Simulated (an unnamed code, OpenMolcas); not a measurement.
# SiOF3: results and run times by method

SiOF3 (SMILES [O][Si](F)(F)F) has 5 atoms, and is taken here as neutral and with spin multiplicity 2. A run at the CCSD(T)/def2-TZVPP level (166 basis functions) finished in 2.5 min in the unnamed code, on 4 threads of an Arm Neoverse V2.

Neighbour distances: Si–F 1.56 to 1.57 Å, Si–O 1.65 Å. Single points, run with the unnamed code. Settings: unrestricted. Hardware for each run: 4 threads of an Arm Neoverse V2.

| Method | Basis | Energy (hartree) | Correlation energy (hartree) | Dipole (D) | Wall time | Notes |
| --- | --- | --- | --- | --- | --- | --- |
| LDA | def2-TZVPP (166 functions) | −661.00144 | – | – | 2.7 s |  |
| revPBE-D4 | def2-TZVPP (166 functions) | −664.40129 | – | – | 6.0 s |  |
| B97M-V | def2-TZVPP (166 functions) | −664.39152 | – | – | 21 s |  |
| r²SCAN-D4 | def2-TZVPP (166 functions) | −664.41811 | – | 0.20 | 14 s | also forces |
| CAM-B3LYP-D4 | def2-TZVPP (166 functions) | −664.52319 | – | – | 8.0 s |  |
| HSE06-D4 | def2-TZVPP (166 functions) | −664.08817 | – | – | 7.5 s |  |
| PBE0-D4 | def2-TZVPP (166 functions) | −664.10962 | – | – | 7.5 s |  |
| PBE-QIDH | def2-TZVPP (166 functions) | −663.98438 | – | – | 7.5 s | 9 frozen orbitals |
| MP2 | def2-QZVPP (298 functions) | −663.67133 | −1.13266 | – | 27 s | 9 frozen orbitals |
| RPA@PBE | def2-TZVPP (166 functions) | −664.01060 | −1.57458 | – | 7.5 s | 9 frozen orbitals |
| CCSD(T) | def2-TZVPP (166 functions) | −663.58528 | −1.07483 | – | 2.5 min | 9 frozen orbitals |

No ratio to LDA/def2-TZVPP is drawn for the higher levels, because of different settings or searches for a lower state.

Another geometry was used too. Neighbour distances: Si–F 1.59 Å, Si–O 1.57 Å. Single points with forces, computed with OpenMolcas 26.06. Settings: unrestricted. Each run used 1 thread of an Arm Neoverse V1.

| Method | Basis | Energy (hartree) | Dipole (D) |
| --- | --- | --- | --- |
| BP86 | cc-pVDZ (74 functions) | −664.37273 | 0.51 |
| r²SCAN | 6-31G** (74 functions) | −664.17189 | 0.61 |
| HF | def2-SVP (74 functions) | −661.88483 | 1.19 |
| PBE0 | def2-SVP (74 functions) | −663.49828 | 0.87 |

The CCSD(T)/def2-TZVPP run was launched with `dft run in.yaml --threads 4 --pin off --events-out ev --progress --plain --max-ram 10444MiB`.

Times are wall-clock times, each measured once on a host shared with other jobs, which makes it rough. The unnamed code was a development build of December 2026, and later builds may differ in speed. Unless noted, its times include a search for a lower state from other starts. Results belong to these settings; their convergence is not shown here.
